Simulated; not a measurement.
Timings for CH7GaGeO: LDA, CCSD(T) and more

CH7GaGeO (SMILES [CH3][Ga]([OH])[GeH3]) has 11 atoms, and is taken here as neutral and with spin multiplicity 1. A run at the CCSD(T)/def2-TZVPP level (256 basis functions) finished in 5.2 min, on 4 threads of an Arm Neoverse V1. Every run below took under ten minutes.

Neighbour distances include: Ga–Ge 2.44 Å, Ga–O 1.80 Å, Ga–C 1.97 Å, Ge–H 1.54 Å. Single points, computed with an electronic-structure code. Each one ran with 4 threads of an Arm Neoverse V1.

Method      Basis                       Energy (hartree)  Correlation energy (hartree)  HOMO–LUMO gap (eV)  Dipole (D)  Wall time  Notes
LDA         def2-TZVPP (256 functions)  −4112.34858       –                             4.42                –           1.4 s
revPBE-D4   def2-TZVPP (256 functions)  −4119.17110       –                             4.56                –           2.4 s
B97M-V      def2-TZVPP (256 functions)  −4118.71082       –                             4.85                –           9.5 s
r²SCAN-D4   def2-TZVPP (256 functions)  −4119.40987       –                             4.94                2.19        5.5 s      also forces
HSE06-D4    def2-TZVPP (256 functions)  −4118.84075       –                             5.60                –           4.6 s
PBE0-D4     def2-TZVPP (256 functions)  −4118.84763       –                             6.36                –           4.1 s
r²SCAN0-D4  def2-TZVPP (256 functions)  −4119.34956       –                             6.62                –           6.5 s
B2PLYP      def2-TZVPP (256 functions)  −4118.66600       –                             –                   –           7.5 s      20 frozen orbitals
MP2         def2-QZVPP (502 functions)  −4117.06037       −1.46195                      –                   –           31 s       20 frozen orbitals
RPA@PBE     def2-TZVPP (256 functions)  −4116.89608       −1.46623                      –                   –           8.0 s      20 frozen orbitals
CCSD(T)     def2-TZVPP (256 functions)  −4116.48926       −0.97893                      –                   –           5.2 min    20 frozen orbitals

On like hardware and at like settings, B2PLYP/def2-TZVPP took about 5.2 times as long as LDA/def2-TZVPP, RPA@PBE/def2-TZVPP about 5.5 times and CCSD(T)/def2-TZVPP about 210 times. No ratio to LDA/def2-TZVPP is drawn for r²SCAN-D4/def2-TZVPP or MP2/def2-QZVPP, since the runs differ in settings.

The CCSD(T)/def2-TZVPP run was launched with:
    dft run in.yaml --threads 4 --pin off --events-out ev --progress --plain --max-ram 10444MiB

Times are wall-clock times, each measured once on a shared host, where other jobs can slow it. The program was a development build of December 2026, and later builds may differ in speed. Unless noted, its times include a search for a lower state from other starts. Results belong to these settings; their convergence is not shown here.
